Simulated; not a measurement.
# Timings for C2H5NOSSi: LDA, CCSD(T) and more

C2H5NOSSi (SMILES CO[Si]1(S)C=N1) has 11 atoms, and is taken here as neutral and with spin multiplicity 1. A run at the CCSD(T)/def2-TZVPP level (278 basis functions) finished in 4.4 min, on 4 threads of an Arm Neoverse V1.

Neighbour distances include: Si–S 2.11 Å, Si–O 1.62 Å, Si–N 1.76 Å, Si–C 1.75 Å. Single points, computed with an electronic-structure code. Hardware for each run: 4 threads of an Arm Neoverse V1.

| Method | Basis | Energy (hartree) | Correlation energy (hartree) | HOMO–LUMO gap (eV) | Dipole (D) | Wall time | Notes |
| --- | --- | --- | --- | --- | --- | --- | --- |
| LDA | def2-TZVPP (278 functions) | −892.76656 | – | 3.01 | – | 1.6 s |  |
| BLYP-D4 | def2-TZVPP (278 functions) | −896.95713 | – | 3.18 | – | 2.5 s |  |
| B97M-V | def2-TZVPP (278 functions) | −896.79935 | – | 3.80 | – | 12 s |  |
| r²SCAN-D4 | def2-TZVPP (278 functions) | −896.83790 | – | 3.57 | 1.38 | 6.0 s | also forces |
| HSE06-D4 | def2-TZVPP (278 functions) | −896.48510 | – | 4.79 | – | 4.3 s |  |
| PBE0-D4 | def2-TZVPP (278 functions) | −896.50993 | – | 5.58 | – | 4.0 s |  |
| r²SCAN0-D4 | def2-TZVPP (278 functions) | −896.80011 | – | 5.85 | – | 6.5 s |  |
| PBE-QIDH | def2-TZVPP (278 functions) | −896.29955 | – | – | – | 8.0 s | 14 frozen orbitals |
| MP2 | def2-QZVPP (518 functions) | −895.69626 | −1.11972 | – | – | 29 s | 14 frozen orbitals |
| RPA@PBE | def2-TZVPP (278 functions) | −896.15598 | −1.68297 | – | – | 7.0 s | 14 frozen orbitals |
| CCSD(T) | def2-TZVPP (278 functions) | −895.67805 | −1.13184 | – | – | 4.4 min | 14 frozen orbitals |

With matching settings and hardware, PBE-QIDH/def2-TZVPP took about 5.2 times as long as LDA/def2-TZVPP, RPA@PBE/def2-TZVPP about 4.5 times and CCSD(T)/def2-TZVPP about 170 times. No ratio to LDA/def2-TZVPP is drawn for r²SCAN-D4/def2-TZVPP or MP2/def2-QZVPP, since the runs differ in settings.

The CCSD(T)/def2-TZVPP run was launched with `dft run in.yaml --threads 4 --pin off --events-out ev --progress --plain --max-ram 10444MiB`.

Times are wall-clock times, each measured once on a host shared with other jobs, which makes it rough. The times of the program are those of a development build of December 2026. Unless noted, its times include a search for a lower state from other starts. Results belong to these settings; their convergence is not shown here.
